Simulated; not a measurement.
# The cost of calculations on CH3OSSi

CH3OSSi has 7 atoms, and is taken here with a charge of −1 and with spin multiplicity 1. A run at the CCSD(T)/def2-TZVPPD level (227 basis functions) needed 2.0 min, on 2 threads of an Arm Neoverse V1.

Neighbour distances include: Si–S 2.19 Å, Si–O 1.54 Å, Si–C 1.72 Å, S–H 1.34 Å. Single points, computed with an electronic-structure code. Settings: def2-TZVPPD (227 functions). Each one ran with 2 threads of an Arm Neoverse V1.

| Method | Energy (hartree) | Correlation energy (hartree) | HOMO–LUMO gap (eV) | Wall time | Notes |
| --- | --- | --- | --- | --- | --- |
| PBE-D4 | −802.53769 | – | – | 3.3 s |  |
| r²SCAN-D4 | −802.86857 | – | – | 7.0 s |  |
| B3LYP-D4 | −803.03182 | – | – | 4.7 s |  |
| PBE0-D4 | −802.59237 | – | 4.07 | 4.3 s |  |
| ωB97M-V | −802.89910 | – | – | 14 s |  |
| CCSD(T) | −801.84792 | −0.78051 | – | 2.0 min | 12 frozen orbitals |

At the same numerical settings on the same kind of machine, r²SCAN-D4 took about 2.1 times as long as PBE-D4, ωB97M-V about 4.2 times and CCSD(T) about 36 times.

The CCSD(T) run was launched with `dft run in.yaml --threads 2 --pin off --events-out ev --progress --plain --max-ram 4352MiB`.

Each time is the wall time of a single run on a host shared with other jobs, which makes it rough. The program was a development build of December 2026, and later builds may differ in speed. Unless noted, its times include a search for a lower state from other starts. The results hold for the settings shown, and need not be converged.
